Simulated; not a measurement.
# SnPH3F at 4 levels of theory: results, times and hardware

SnPH3F (SMILES [F][Sn][PH3]) has 6 atoms, and is taken here as neutral and with spin multiplicity 2. A run at the CCSD(T)/def2-SVP level (73 basis functions) needed 36 s, on 1 thread of an AMD EPYC (Zen 3). Every run below took under a minute.

Neighbour distances: Sn–P 2.78 Å, Sn–F 2.01 Å, P–H 1.42 Å. Single points, computed with an electronic-structure code. Settings: unrestricted; core potential. Hardware for each run: 1 thread of an AMD EPYC (Zen 3).
- PBE0 (def2-TZVPD, 166 functions; also forces): 31 s; energy −657.15235 hartree, dipole 3.15 D
- MP2 (def2-TZVPP, 165 functions; 10 frozen orbitals): 24 s; energy −656.07077 hartree, correlation energy −0.71463 hartree
- CCSD(T) (def2-SVP, 73 functions; 10 frozen orbitals): 36 s; energy −655.54213 hartree, correlation energy −0.44570 hartree

No ratio to PBE0/def2-TZVPD is drawn for MP2/def2-TZVPP or CCSD(T)/def2-SVP, since the runs differ in settings.

Another geometry was used too. Neighbour distances: Sn–P 2.57 Å, Sn–F 2.06 Å, P–H 1.38 to 1.40 Å. Single point, run with an electronic-structure code. Settings: def2-SVP (73 functions); unrestricted; no search from other starts; core potential. r²SCAN-D4 took 7.8 s on 1 thread of an AMD EPYC (Zen 3). Result: energy −657.11645 hartree.

The CCSD(T)/def2-SVP run was launched with `dft run input.yaml --threads 1 --pin off --max-ram 2610MiB --events-out events.jsonl --progress --plain --runs-dir runs`.

Each time is the wall time of a single run on a shared host, where other jobs can slow it. The times of the program are those of a development build of December 2026. Unless noted, its times include a search for a lower state from other starts. Results belong to these settings; their convergence is not shown here.
